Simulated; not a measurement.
# CH7AlO2Si: results and run times by method

CH7AlO2Si (SMILES [OH][AlH][CH2]O[SiH3]) has 12 atoms, and is taken here as neutral and with spin multiplicity 1. A run at the CCSD(T)/def2-TZVPP level (275 basis functions) took 2.4 min, on 4 threads of an AMD EPYC 7B13 (Zen 3). Every run below took under five minutes.

Neighbour distances include: Si–O 1.63 Å, Al–O 1.70 Å, Al–C 2.00 Å, C–O 1.45 Å. Single points, run with an electronic-structure code. Hardware for each run: 4 threads of an AMD EPYC 7B13 (Zen 3).

| Method | Basis | Energy (hartree) | Correlation energy (hartree) | HOMO–LUMO gap (eV) | Dipole (D) | Wall time | Notes |
| --- | --- | --- | --- | --- | --- | --- | --- |
| PBE-D4 | def2-TZVPP (275 functions) | −724.35011 | – | 4.41 | 0.81 | 2.3 s | also forces |
| r²SCAN-D4 | def2-TZVPP (275 functions) | −724.70378 | – | 4.99 | 0.86 | 4.1 s | also forces |
| PBE0-D4 | def2-TZVPP (275 functions) | −724.40926 | – | 6.59 | – | 2.9 s |  |
| ωB97M-V | def2-TZVPP (275 functions) | −724.74403 | – | 10.63 | 0.90 | 9.5 s | also forces |
| ωB97X-V | def2-TZVPP (275 functions) | −724.70753 | – | 11.03 | – | 7.0 s |  |
| B2PLYP | def2-TZVPP (275 functions) | −724.48283 | – | – | – | 5.5 s | 13 frozen orbitals |
| MP2 | def2-QZVPP (521 functions) | −723.64597 | −0.92641 | – | – | 29 s | 13 frozen orbitals |
| CCSD(T) | def2-TZVPP (275 functions) | −723.62919 | −0.93581 | – | – | 2.4 min | 13 frozen orbitals |

On like hardware and at like settings, r²SCAN-D4/def2-TZVPP took about 1.8 times as long as PBE-D4/def2-TZVPP, and ωB97M-V/def2-TZVPP about 4.1 times. No ratio to PBE-D4/def2-TZVPP is drawn for the other higher levels, since the runs differ in settings.

The CCSD(T)/def2-TZVPP run was launched with `dft run in.yaml --threads 4 --pin off --events-out ev --progress --plain --max-ram 10444MiB`.

Each time is the wall time of a single run on a host shared with other jobs, which makes it rough. The times of the program are those of a development build of December 2026. Unless noted, its times include a search for a lower state from other starts. Results belong to these settings; their convergence is not shown here.
